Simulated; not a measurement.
# SnSb3: results and run times by method

The system is a crystal of composition SnSb3. A relaxation of cell and atoms at the r²SCAN level (8 atoms, 6×6×6 k mesh) needed 3.3 min, on 1 thread of an Intel Xeon Platinum 8259CL (Cascade Lake). Every run below took under five minutes.

Starting cell: 8 atoms, space group Pm-3n, edges of 6.096 Å, angles of 90°, 28.32 Å³ per atom. Relaxations of cell and atoms, computed with an electronic-structure code. Settings: a 6×6×6 k mesh; no spin polarisation.

| Method | Basis | Relaxed volume (Å³/atom) | Gap (eV) | Wall time | Hardware |
| --- | --- | --- | --- | --- | --- |
| PBE | PAW, 420 eV | 28.26 | none | 97 s | 1 thread, Arm Neoverse V1 |
| r²SCAN | PAW, 500 eV | 27.95 | none | 3.3 min | 1 thread, Intel Xeon Platinum 8259CL (Cascade Lake) |

No cost ratio is given, since the runs differ in hardware and settings.

The r²SCAN run was launched with `dft run input.yaml --threads 1 --pin off --max-ram 2560MiB --backend cpu --events-out ev --progress --plain --runs-dir out`.

Times are wall-clock times, each measured once on a host shared with other jobs, which makes it rough. The times of the program are those of a development build of December 2026. Results belong to these settings; their convergence is not shown here.
